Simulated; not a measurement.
# How long does CCSD(T) take for Li2Br2?

Li2Br2 has 4 atoms, and is taken here as neutral and with spin multiplicity 1. A run at the CCSD(T)/def2-TZVPP level (134 basis functions) took 32 s, on 2 threads of an Arm Neoverse V1, building on an earlier run. Every run below took under a minute.

Neighbour distances: Li–Br 2.35 Å, Li–Li 2.67 Å. Single points, computed with an electronic-structure code. Settings: no search from other starts; started from an earlier run. Each run used 2 threads of an Arm Neoverse V1.

| Method | Basis | Energy (hartree) | Correlation energy (hartree) | HOMO–LUMO gap (eV) | Wall time | Notes |
| --- | --- | --- | --- | --- | --- | --- |
| BLYP-D4 | def2-TZVP (124 functions) | −5163.62801 | – | 4.76 | 1.9 s |  |
| PBE-D4 | def2-TZVP (124 functions) | −5162.75590 | – | 4.95 | 1.6 s |  |
| B97M-V | def2-TZVP (124 functions) | −5162.70384 | – | 5.43 | 7.5 s |  |
| r²SCAN-D4 | def2-TZVP (124 functions) | −5163.54184 | – | 5.92 | 4.3 s | also forces |
| HF | def2-TZVP (124 functions) | −5159.97311 | – | 11.11 | 1.6 s |  |
| BHLYP-D4 | def2-TZVP (124 functions) | −5163.57315 | – | 8.17 | 2.4 s |  |
| HSE06-D4 | def2-TZVP (124 functions) | −5162.95495 | – | 6.04 | 2.5 s |  |
| LC-ωPBE | def2-TZVP (124 functions) | −5162.84407 | – | 10.84 | 2.3 s |  |
| PBE-QIDH | def2-TZVP (124 functions) | −5162.33845 | – | – | 4.0 s | 18 frozen orbitals |
| MP2 | def2-TZVP (124 functions) | −5160.60439 | −0.63118 | – | 1.7 s | 18 frozen orbitals |
| RPA@PBE | def2-TZVP (124 functions) | −5160.91417 | −0.97225 | – | 3.0 s | 18 frozen orbitals |
| CCSD(T) | def2-TZVPP (134 functions) | −5160.64774 | −0.67308 | – | 32 s | 18 frozen orbitals |

No ratio to PBE-D4/def2-TZVP is drawn for the higher levels, because of different settings or a start from an earlier run.

The CCSD(T)/def2-TZVPP run was launched with `dft run in.yaml --threads 2 --pin off --events-out ev --progress --plain --max-ram 4352MiB`.

Times are wall-clock times, each measured once on a shared host, where other jobs can slow it. The program was a development build of December 2026, and later builds may differ in speed. Results belong to these settings; their convergence is not shown here.
